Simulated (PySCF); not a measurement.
# C3H8OSi2: results and run times by method

C3H8OSi2 has 14 atoms, and is taken here as neutral and with spin multiplicity 1. An NMR calculation at the PBE0/pcSseg-1 level (156 basis functions) took 42 s in PySCF, on 1 thread of an Arm Neoverse N1.

Neighbour distances include: Si–Si 2.77 Å, Si–C 1.91 to 1.92 Å, C–O 1.20 Å, Si–H 1.46 Å. NMR calculations with field gradients, computed with PySCF 2.14.0 (with in-house routines). Settings: pcSseg-1 (156 functions); density fitting.

| Method | Mean C shielding (ppm) | Mean H shielding (ppm) | HOMO–LUMO gap (eV) | Wall time | Hardware | Notes |
| --- | --- | --- | --- | --- | --- | --- |
| PBE | 104.7 | 27.68 | 2.67 | 14 s | 1 thread, AMD EPYC 9R45 (Zen 5) | also a triplet excitation |
| PBE0 | 108.7 | 27.91 | 5.23 | 42 s | 1 thread, Arm Neoverse N1 | also fields on a grid |

No ratio is drawn from the two times, since the runs differ in hardware and settings.

Times are wall-clock times, each measured once on a host shared with other jobs, which makes it rough. The results hold for the settings shown, and need not be converged.
